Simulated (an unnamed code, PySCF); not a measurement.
How long does CCSD(T) take for NbCl4F?

NbCl4F (SMILES [F][Nb]([Cl])([Cl])([Cl])[Cl]) has 6 atoms, and is taken here as neutral and with spin multiplicity 1. A run at the CCSD(T)/def2-TZVPP level (255 basis functions) needed 7.9 min in the unnamed code, on 4 threads of an Arm Neoverse V1.

Neighbour distances: Nb–Cl 2.26 to 2.31 Å, Nb–F 1.84 Å. Single points, run with the unnamed code. Each one ran with 4 threads of an Arm Neoverse V1.

Method     Basis                         Energy (hartree)  Correlation energy (hartree)  HOMO–LUMO gap (eV)  Dipole (D)  Wall time  Notes
LDA        def2-TZVPP (255 functions)    −1991.37459       –                             2.97                –           2.0 s      core potential
revPBE-D4  def2-TZVPP (255 functions)    −1997.73355       –                             3.02                –           3.5 s      core potential
B97M-V     def2-TZVPP (255 functions)    −1997.53726       –                             3.45                –           14 s       core potential
r²SCAN-D4  def2-TZVPP (255 functions)    −1997.91852       –                             3.33                0.58        9.0 s      core potential; also forces
HSE06-D4   def2-TZVPP (255 functions)    −1997.28623       –                             4.17                –           7.0 s      core potential
PBE0-D4    def2-TZVPP (255 functions)    −1997.32144       –                             4.94                –           7.0 s      core potential
ωB97X-V    def2-TZVPP (255 functions)    −1997.66915       –                             9.24                –           16 s       core potential
PBE-QIDH   def2-TZVPP (255 functions)    −1996.90707       –                             –                   –           9.5 s      21 frozen orbitals; core potential
MP2        ANO-RCC-VTZP (234 functions)  −5762.00753       −1.21412                      –                   –           14 s       39 frozen orbitals
RPA@PBE    def2-TZVPP (255 functions)    −1996.33748       −2.27872                      –                   –           9.0 s      21 frozen orbitals; core potential
CCSD(T)    def2-TZVPP (255 functions)    −1995.75484       −1.58421                      –                   –           7.9 min    21 frozen orbitals; core potential

On like hardware and at like settings, PBE-QIDH/def2-TZVPP took about 4.8 times as long as LDA/def2-TZVPP, RPA@PBE/def2-TZVPP about 4.5 times and CCSD(T)/def2-TZVPP about 240 times. No ratio to LDA/def2-TZVPP is drawn for r²SCAN-D4/def2-TZVPP or MP2/ANO-RCC-VTZP, since the runs differ in settings.

Another geometry was used too. Neighbour distances: Nb–Cl 2.26 to 2.31 Å, Nb–F 1.87 Å. Single points, run with PySCF 2.14.0. Settings: density fitting; core potential. Hardware for each run: 2 threads of an Intel Xeon 6975P-C (Granite Rapids).

Method     Basis                       Energy (hartree)  Correlation energy (hartree)  HOMO–LUMO gap (eV)  Dipole (D)  Notes
PBE-D4     def2-TZVPP (255 functions)  −1997.23308       –                             3.38                0.11
r²SCAN-D4  def2-TZVPP (255 functions)  −1997.91981       –                             3.73                0.10
ωB97M-V    def2-TZVPP (255 functions)  −1997.82004       –                             9.61                0.10
PBE-QIDH   def2-TZVPP (255 functions)  −1996.90829       –                             –                   –           21 frozen orbitals
MP2        def2-TZVPP (255 functions)  −1995.65675       −1.48498                      –                   –           21 frozen orbitals
CCSD(T)    def2-SVP (117 functions)    −1994.50785       −1.11797                      –                   –           21 frozen orbitals

The CCSD(T)/def2-TZVPP run was launched with:
    dft run in.yaml --threads 4 --pin off --events-out ev --progress --plain --max-ram 11315MiB

Times are wall-clock times, each measured once on a shared host, where other jobs can slow it. The unnamed code was a development build of December 2026, and later builds may differ in speed. Unless noted, its times include a search for a lower state from other starts. Results belong to these settings; their convergence is not shown here.
